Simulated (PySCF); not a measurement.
# C4H10BNO: results and run times by method

C4H10BNO (SMILES CC#[N+][BH2-]OCC) has 17 atoms, and is taken here as neutral and with spin multiplicity 1. A TDDFT calculation at the PBE0/def2-SVPD level (223 basis functions) finished in 39 s in PySCF, on 1 thread of an Arm Neoverse V2. Every run below took under a minute.

Neighbour distances include: C–O 1.39 Å, C–N 1.15 Å, B–O 1.43 Å, C–C 1.43 to 1.53 Å. TDDFT calculations with polarisability, computed with PySCF 2.14.0 (with in-house routines). Settings: def2-SVPD (223 functions); density fitting. Hardware for each run: 1 thread of an Arm Neoverse V2.

| Method | Lowest singlet excitation (eV) | HOMO–LUMO gap (eV) | Wall time | Notes |
| --- | --- | --- | --- | --- |
| BP86 | 3.85 | 3.64 | 33 s | 1 singlet; Tamm–Dancoff |
| PBE0 | 4.88 | 6.06 | 39 s | 6 singlets and 2 triplets; also fields on a grid |

No ratio is drawn from the two times, since the runs differ in settings.

Times are wall-clock times, each measured once on a host shared with other jobs, which makes it rough. Results belong to these settings; their convergence is not shown here.
